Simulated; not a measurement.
# CH2AlISi at 2 levels of theory: results, times and hardware

CH2AlISi (SMILES I[Si]1=[CH][AlH]1) has 6 atoms, and is taken here as neutral and with spin multiplicity 1. A run at the r²SCAN-D4/def2-SVP level (86 basis functions) took 3.3 s, on 1 thread of an Arm Neoverse V1.

Neighbour distances include: Si–I 2.56 Å, Al–Si 2.42 Å, Si–C 1.84 Å, Al–C 1.92 Å. Single points, computed with an electronic-structure code. Each run used 1 thread of an Arm Neoverse V1.

| Method | Basis | Energy (hartree) | Wall time | Notes |
| --- | --- | --- | --- | --- |
| r²SCAN-D4 | def2-SVP (86 functions) | −868.73818 | 3.3 s | no search from other starts; core potential |
| HF | STO-3G (52 functions) | −7413.75368 | 0.68 s |  |

No cost ratio is given, since the runs differ in settings.

The r²SCAN-D4/def2-SVP run was launched with `dft run input.yaml --threads 1 --pin off --max-ram 2610MiB --events-out events.jsonl --progress --plain --runs-dir runs`.

Times are wall-clock times, each measured once on a host shared with other jobs, which makes it rough. The times of the program are those of a development build of December 2026. Unless noted, its times include a search for a lower state from other starts. The results hold for the settings shown, and need not be converged.
